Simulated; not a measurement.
# The cost of calculations on SiN

The system is a crystal of composition SiN. A run at the r²SCAN level (8 atoms, 12×12×2 k mesh) took 34 s, on 1 thread of an AMD EPYC (Zen 3). Every run below took under five minutes.

Cell: 8 atoms, space group P6_3/mmc, edges of 2.900, 2.900 and 15.032 Å, angles of 90°, 90° and 120°, 13.68 Å³ per atom. Single points with forces and stress, computed with an electronic-structure code. Settings: a 12×12×2 k mesh; no spin polarisation. Each run used 1 thread of an AMD EPYC (Zen 3).

| Method | Basis | Gap (eV) | Pressure (GPa) | Largest force (eV/Å) | Wall time | Notes |
| --- | --- | --- | --- | --- | --- | --- |
| PBE | PAW, 420 eV | 1.57 | 0.0 | 0.001 | 4.2 min | also bands on a path, DOS, Bader charges, populations and fields on a grid |
| r²SCAN | PAW, 500 eV | 1.96 | −3.6 | 0.390 | 34 s |  |

No ratio is drawn from the two times, since the runs differ in settings.

Starting cell: 4 atoms, space group P6_3/mmc, edges of 2.588, 2.588 and 4.465 Å, angles of 90°, 90° and 120°, 6.47 Å³ per atom. Relaxation of cell and atoms, run with an electronic-structure code. Settings: plane waves to 500 eV with PAW; a 12×12×4 k mesh; no spin polarisation. r²SCAN took 56 s on 1 thread of an AMD EPYC (Zen 3). Result: relaxed volume 8.37 Å³/atom, no gap.

The r²SCAN (single point) run was launched with `dft run input.yaml --threads 1 --pin off --max-ram 2560MiB --backend cpu --events-out ev --progress --plain --runs-dir out`.

Times are wall-clock times, each measured once on a host shared with other jobs, which makes it rough. The times of the program are those of a development build of December 2026. Gaps are read on the k mesh, which can miss the band edges. Results belong to these settings; their convergence is not shown here.
